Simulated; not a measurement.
# K2PtCl4 at 2 levels of theory: results, times and hardware

The system is a crystal of composition K2PtCl4. A relaxation of cell and atoms at the r²SCAN+rVV10 level (7 atoms, 6×6×6 k mesh) finished in 4.5 min, on 4 threads of an Arm Neoverse V1.

Starting cell: 7 atoms, space group I-4, edges of 8.474 Å, angles of 141.1°, 141.1° and 56.2°, 34.02 Å³ per atom. Relaxation of cell and atoms, run with an electronic-structure code. Settings: plane waves to 500 eV with PAW; a 6×6×6 k mesh; no spin polarisation. r²SCAN+rVV10 took 4.5 min on 4 threads of an Arm Neoverse V1. Result: relaxed volume 33.03 Å³/atom, no gap.

Starting cell: 7 atoms, space group P1, edges of 8.523, 8.454 and 8.533 Å, angles of 141.4°, 141.7° and 55.5°, 33.74 Å³ per atom. Relaxation of cell and atoms, computed with an electronic-structure code. Further output: fields on a grid. Settings: plane waves to 420 eV with PAW; a 4×4×4 k mesh; no spin polarisation. PBEsol took 3.0 min on 4 threads of an Arm Neoverse V1. Result: relaxed volume 30.74 Å³/atom, gap 2.06 eV.

The r²SCAN+rVV10 run was launched with `dft run input.yaml --threads 4 --pin off --max-ram 4608MiB --backend cpu --events-out ev --progress --plain --runs-dir out`.

Times are wall-clock times, each measured once on a shared host, where other jobs can slow it. The times of the program are those of a development build of December 2026. Gaps are read on the k mesh, which can miss the band edges. Results belong to these settings; their convergence is not shown here.
